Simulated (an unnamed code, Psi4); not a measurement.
# Timings for C6H12: LDA, CCSD(T) and more

C6H12 (SMILES C=CC(C)CC) has 18 atoms, and is taken here as neutral and with spin multiplicity 1. A run at the CCSD(T)/def2-TZVPP level (354 basis functions) needed 20 s in the unnamed code, on one NVIDIA H100 GPU and 2 threads of an AMD EPYC 7R13 (Zen 3).

Neighbour distances: C–C 1.33 to 1.54 Å, C–H 1.08 to 1.10 Å. Single points, run with the unnamed code. Each run used one NVIDIA H100 GPU and 2 threads of an AMD EPYC 7R13 (Zen 3).

| Method | Basis | Energy (hartree) | Correlation energy (hartree) | HOMO–LUMO gap (eV) | Dipole (D) | Wall time | Notes |
| --- | --- | --- | --- | --- | --- | --- | --- |
| LDA | def2-TZVPP (354 functions) | −233.67741 | – | 5.52 | – | 2.9 s |  |
| BLYP-D4 | def2-TZVPP (354 functions) | −235.81707 | – | 5.55 | – | 2.8 s |  |
| B97M-V | def2-TZVPP (354 functions) | −235.93950 | – | 6.08 | – | 5.5 s |  |
| r²SCAN-D4 | def2-TZVPP (354 functions) | −235.78044 | – | 6.02 | 0.42 | 4.1 s | also forces |
| HSE06-D4 | def2-TZVPP (354 functions) | −235.62809 | – | 6.95 | – | 4.8 s |  |
| PBE0-D4 | def2-TZVPP (354 functions) | −235.64420 | – | 7.74 | – | 4.6 s |  |
| r²SCANh-D4 | def2-TZVPP (354 functions) | −235.77316 | – | 6.82 | – | 5.5 s |  |
| B2PLYP | def2-TZVPP (354 functions) | −235.69980 | – | – | – | 5.5 s | 6 frozen orbitals |
| MP2 | def2-QZVPP (702 functions) | −235.37157 | −1.09838 | – | – | 6.0 s | 6 frozen orbitals |
| RPA@PBE | def2-TZVPP (354 functions) | −235.94936 | −1.74204 | – | – | 8.0 s | 6 frozen orbitals |
| CCSD(T) | def2-TZVPP (354 functions) | −235.40518 | −1.14293 | – | – | 20 s | 6 frozen orbitals |

No ratio to LDA/def2-TZVPP is drawn for the higher levels, because of different settings or a GPU on a shared host.

Another geometry was used too. Neighbour distances: C–C 1.33 to 1.53 Å, C–H 1.08 to 1.10 Å. Single points, run with Psi4 1.11. Settings: 6-31G* (108 functions).

| Method | Energy (hartree) | Correlation energy (hartree) | HOMO–LUMO gap (eV) | Dipole (D) | Notes |
| --- | --- | --- | --- | --- | --- |
| revPBE | −235.75797 | – | 5.81 | 0.32 |  |
| r²SCAN | −235.67644 | – | 6.21 | 0.31 | also forces |
| HF | −234.17315 | – | 14.73 | 0.24 | also forces |
| ωB97M-V | −235.69464 | – | 12.55 | 0.25 |  |
| DSD-PBEP86 | −235.25209 | – | – | – | 6 frozen orbitals; density fitting for correlation |
| MP2 | −234.94753 | −0.77437 | – | – | 6 frozen orbitals |

No ratio to revPBE is drawn for the higher levels, because of different hardware or settings or possibly different loads on the hosts.

Neighbour distances: C–C 1.33 to 1.54 Å, C–H 1.08 to 1.10 Å. Single point, run with the unnamed code. Settings: STO-3G (42 functions). CCSDT(Q) (6 frozen orbitals) took 58 s on 1 thread of an Arm Neoverse V1. Result: energy −231.82612 hartree, correlation energy −0.43087 hartree.

The CCSD(T)/def2-TZVPP run was launched with `dft run in.yaml --threads 2 --pin off --events-out ev --progress --plain --max-ram 22528MiB --backend cuda --devices 0, --max-vram 18GiB`.

Each time is the wall time of a single run on a host shared with other jobs, which makes it rough. Other jobs may have used the GPU too. The unnamed code was a development build of December 2026, and later builds may differ in speed. Unless noted, its times include a search for a lower state from other starts. The results hold for the settings shown, and need not be converged.
